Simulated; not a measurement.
# How long does CCSD(T) take for CH5GeN?

CH5GeN (SMILES [CH2]1[NH][GeH2]1) has 8 atoms, and is taken here as neutral and with spin multiplicity 1. A run at the CCSD(T)/def2-TZVPP level (180 basis functions) took 63 s, on 2 threads of an Arm Neoverse V1. Every run below took under five minutes.

Neighbour distances include: Ge–N 1.88 Å, Ge–C 1.92 Å, C–N 1.48 Å, Ge–H 1.52 to 1.53 Å. Single points, run with an electronic-structure code. Hardware for each run: 2 threads of an Arm Neoverse V1.

| Method | Basis | Energy (hartree) | Correlation energy (hartree) | HOMO–LUMO gap (eV) | Dipole (D) | Wall time | Notes |
| --- | --- | --- | --- | --- | --- | --- | --- |
| LDA | def2-TZVPP (180 functions) | −2168.85263 | – | 4.33 | – | 1.1 s |  |
| revPBE-D4 | def2-TZVPP (180 functions) | −2172.67689 | – | 4.40 | – | 2.0 s |  |
| B97M-V | def2-TZVPP (180 functions) | −2172.45187 | – | 4.76 | – | 10 s |  |
| r²SCAN-D4 | def2-TZVPP (180 functions) | −2172.78371 | – | 4.81 | 1.45 | 4.6 s | also forces |
| HSE06-D4 | def2-TZVPP (180 functions) | −2172.47032 | – | 5.58 | – | 3.4 s |  |
| PBE0-D4 | def2-TZVPP (180 functions) | −2172.47545 | – | 6.35 | – | 2.9 s |  |
| r²SCAN0-D4 | def2-TZVPP (180 functions) | −2172.75135 | – | 6.63 | – | 5.0 s |  |
| B2PLYP | def2-TZVPP (180 functions) | −2172.39513 | – | – | – | 4.9 s | 11 frozen orbitals |
| MP2 | def2-QZVPP (353 functions) | −2171.54529 | −0.93667 | – | – | 20 s | 11 frozen orbitals |
| RPA@PBE | def2-TZVPP (180 functions) | −2171.54897 | −1.03539 | – | – | 4.5 s | 11 frozen orbitals |
| CCSD(T) | def2-TZVPP (180 functions) | −2171.25586 | −0.69412 | – | – | 63 s | 11 frozen orbitals |

On like hardware and at like settings, B2PLYP/def2-TZVPP took about 4.3 times as long as LDA/def2-TZVPP, RPA@PBE/def2-TZVPP about 3.9 times and CCSD(T)/def2-TZVPP about 54 times. No ratio to LDA/def2-TZVPP is drawn for r²SCAN-D4/def2-TZVPP or MP2/def2-QZVPP, since the runs differ in settings.

The CCSD(T)/def2-TZVPP run was launched with `dft run in.yaml --threads 2 --pin off --events-out ev --progress --plain --max-ram 4352MiB`.

Each time is the wall time of a single run on a host shared with other jobs, which makes it rough. The program was a development build of December 2026, and later builds may differ in speed. Unless noted, its times include a search for a lower state from other starts. Results belong to these settings; their convergence is not shown here.
